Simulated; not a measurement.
Timings for CH6S2Si: LDA, CCSD(T) and more

CH6S2Si (SMILES C[SiH2]SS) has 10 atoms, and is taken here as neutral and with spin multiplicity 1. A run at the CCSD(T)/def2-TZVPP level (241 basis functions) finished in 7.9 min, on 2 threads of an Arm Neoverse V1. Every run below took under ten minutes.

Neighbour distances include: S–S 2.06 Å, Si–S 2.15 Å, Si–C 1.86 Å, S–H 1.35 Å. Single points, computed with an electronic-structure code. Hardware for each run: 2 threads of an Arm Neoverse V1.

Method      Basis                       Energy (hartree)  Correlation energy (hartree)  HOMO–LUMO gap (eV)  Dipole (D)  Wall time  Notes
LDA         def2-TZVPP (241 functions)  −1123.37318       –                             3.84                –           2.1 s
BLYP-D4     def2-TZVPP (241 functions)  −1127.66148       –                             3.91                –           3.5 s
B97M-V      def2-TZVPP (241 functions)  −1127.40641       –                             4.56                –           15 s
r²SCAN-D4   def2-TZVPP (241 functions)  −1127.57655       –                             4.37                1.46        9.5 s      also forces
HSE06-D4    def2-TZVPP (241 functions)  −1127.21378       –                             5.33                –           6.5 s
PBE0-D4     def2-TZVPP (241 functions)  −1127.23839       –                             6.11                –           6.0 s
r²SCAN0-D4  def2-TZVPP (241 functions)  −1127.56183       –                             6.37                –           9.5 s
B2PLYP      def2-TZVPP (241 functions)  −1127.26253       –                             –                   –           9.5 s      16 frozen orbitals
MP2         def2-QZVPP (447 functions)  −1126.18938       −0.71134                      –                   –           39 s       16 frozen orbitals
RPA@PBE     def2-TZVPP (241 functions)  −1126.54630       −1.15686                      –                   –           8.0 s      16 frozen orbitals
CCSD(T)     def2-TZVPP (241 functions)  −1126.19571       −0.75136                      –                   –           7.9 min    16 frozen orbitals

On like hardware and at like settings, B2PLYP/def2-TZVPP took about 4.5 times as long as LDA/def2-TZVPP, RPA@PBE/def2-TZVPP about 3.8 times and CCSD(T)/def2-TZVPP about 220 times. No ratio to LDA/def2-TZVPP is drawn for r²SCAN-D4/def2-TZVPP or MP2/def2-QZVPP, since the runs differ in settings.

The CCSD(T)/def2-TZVPP run was launched with:
    dft run in.yaml --threads 2 --pin off --events-out ev --progress --plain --max-ram 4352MiB

Times are wall-clock times, each measured once on a shared host, where other jobs can slow it. The program was a development build of December 2026, and later builds may differ in speed. Unless noted, its times include a search for a lower state from other starts. Results belong to these settings; their convergence is not shown here.
